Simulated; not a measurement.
# What HF and r²SCAN cost for C3H7Na

C3H7Na has 11 atoms, and is taken here as neutral and with spin multiplicity 1. A run at the r²SCAN-D4/def2-SVP level (92 basis functions) took 2.3 s, on 1 thread of an Arm Neoverse V2. Every run below took under ten seconds.

Neighbour distances: Na–C 2.65 to 2.66 Å, C–C 1.19 Å, Na–H 1.57 Å, C–H 1.05 to 1.09 Å. No bond of normal length joins C2H3Na and CH4, which come within 2.93 Å. Single points, run with an electronic-structure code. Each one ran with 1 thread of an Arm Neoverse V2.
- r²SCAN-D4 (def2-SVP, 92 functions; no search from other starts): 2.3 s; energy −280.41441 hartree
- HF (STO-3G, 31 functions): 0.14 s; energy −275.90548 hartree

No ratio is drawn from the two times, since the runs differ in settings.

The r²SCAN-D4/def2-SVP run was launched with `dft run input.yaml --threads 1 --pin off --max-ram 2610MiB --events-out events.jsonl --progress --plain --runs-dir runs`.

Times are wall-clock times, each measured once on a shared host, where other jobs can slow it. The times of the program are those of a development build of December 2026. Unless noted, its times include a search for a lower state from other starts. The results hold for the settings shown, and need not be converged.
